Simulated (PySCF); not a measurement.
# The cost of calculations on C5H9N

C5H9N (SMILES [H]N=C(C)CC=C) has 15 atoms, and is taken here as neutral and with spin multiplicity 1. An NMR calculation at the PBE0/def2-TZVP level (240 basis functions) took 27 s in PySCF, on 1 thread of an Arm Neoverse V1.

Neighbour distances: C–N 1.26 Å, C–C 1.32 to 1.52 Å, N–H 1.02 Å, C–H 1.08 to 1.09 Å. NMR calculations, computed with PySCF 2.14.0 (with in-house routines). Settings: density fitting. Each run used 1 thread of an Arm Neoverse V1.

| Method | Basis | Mean C shielding (ppm) | Mean H shielding (ppm) | HOMO–LUMO gap (eV) | Wall time | Notes |
| --- | --- | --- | --- | --- | --- | --- |
| OPBE | 6-31++G** (162 functions) | 102.0 | 27.41 | 4.27 | 29 s | also field gradients and a triplet excitation |
| PBE0 | def2-TZVP (240 functions) | 83.3 | 27.61 | 6.69 | 27 s |  |

No cost ratio is given, since the runs differ in settings.

Times are wall-clock times, each measured once on a shared host, where other jobs can slow it. The results hold for the settings shown, and need not be converged.
